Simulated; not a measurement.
The cost of calculations on CuSiAsH6

CuSiAsH6 has 9 atoms, and is taken here with a charge of −1 and with spin multiplicity 2. A run at the PBE0-D4/def2-TZVPD level (199 basis functions) finished in 24 s, on 4 threads of an Arm Neoverse V2, building on an earlier run. Every run below took under a minute.

Neighbour distances: Cu–As 2.36 Å, Cu–Si 2.29 Å, As–H 1.51 Å, Si–H 1.51 Å. Single points, run with an electronic-structure code. Settings: def2-TZVPD (199 functions); unrestricted; no search from other starts; started from an earlier run. Each one ran with 4 threads of an Arm Neoverse V2.

Method     Energy (hartree)  Wall time
PBE-D4     −4168.77242       16 s
r²SCAN-D4  −4169.45335       32 s
PBE0-D4    −4168.85795       24 s

No ratio to PBE-D4 is drawn for r²SCAN-D4 or PBE0-D4, because of a start from an earlier run. The highest filled level lies above zero in at least one run, where the extra charge is then held only by the finite basis.

The PBE0-D4 run was launched with:
    dft run in.yaml --threads 4 --pin off --events-out ev --progress --plain --max-ram 3916MiB

Times are wall-clock times, each measured once on a shared host, where other jobs can slow it. The program was a development build of December 2026, and later builds may differ in speed. The results hold for the settings shown, and need not be converged.
